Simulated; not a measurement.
# How long does HSE06 take for RbHO?

The system is a crystal of composition RbHO. A run at the HSE06 level (6 atoms, 4×4×4 k mesh) finished in 54 s, on 4 threads of an AMD EPYC 7R43 (Zen 3).

Cell: 6 atoms, space group P2_1/m, edges of 4.156, 4.180 and 5.966 Å, angles of 90°, 103.6° and 90°, 16.79 Å³ per atom. Single points with forces and stress, run with an electronic-structure code. Settings: no spin polarisation.

| Method | Basis | k mesh | Gap (eV) | Pressure (GPa) | Largest force (eV/Å) | Wall time | Hardware | Notes |
| --- | --- | --- | --- | --- | --- | --- | --- | --- |
| PBE | PAW, 420 eV | 6×6×4 | 3.32 | 1.7 | 0.411 | 2.7 s | 4 threads, AMD EPYC 7R43 (Zen 3) | also bands on a path |
| r²SCAN | PAW, 500 eV | 4×4×4 | 3.91 | 0.0 | 0.002 | 3.5 s | 4 threads, Intel Xeon Platinum 8488C (Sapphire Rapids) |  |
| HF | PAW, 420 eV | 4×4×4 | 13.19 | 1.1 | 1.433 | 64 s | 4 threads, AMD EPYC 7R43 (Zen 3) | also bands on a path and fields on a grid |
| HSE06 | PAW, 420 eV | 4×4×4 | 4.94 | 0.5 | 0.205 | 54 s | 4 threads, AMD EPYC 7R43 (Zen 3) | also bands on a path and fields on a grid |
| PBE0 | PAW, 420 eV | 4×4×4 | 5.68 | 0.4 | 0.202 | 57 s | 4 threads, AMD EPYC 7R43 (Zen 3) | also bands on a path and fields on a grid |

At the same numerical settings on the same kind of machine, PBE0 took about 0.89 times as long as HF. A ratio under one can come from fewer iterations or a quieter host.

Starting cell: 6 atoms, space group P2_1/m, edges of 4.224, 4.243 and 6.350 Å, angles of 90°, 104.3° and 90°, 18.38 Å³ per atom. Relaxations of cell and atoms, computed with an electronic-structure code. Settings: a 6×6×4 k mesh; no spin polarisation. Each one ran with 4 threads of an AMD EPYC 7R43 (Zen 3).

| Method | Basis | Relaxed volume (Å³/atom) | Gap (eV) | Wall time |
| --- | --- | --- | --- | --- |
| LDA | PAW, 420 eV | 14.98 | 3.33 | 22 s |
| r²SCAN | PAW, 500 eV | 16.79 | 3.91 | 37 s |

No cost ratio is given, since the runs differ in settings.

The HSE06 run was launched with `dft run input.yaml --threads 4 --pin off --max-ram 5529MiB --backend cpu --events-out ev --progress --plain --runs-dir out`.

Times are wall-clock times, each measured once on a host shared with other jobs, which makes it rough. The program was a development build of December 2026, and later builds may differ in speed. Gaps are read on the k mesh, which can miss the band edges. The results hold for the settings shown, and need not be converged.
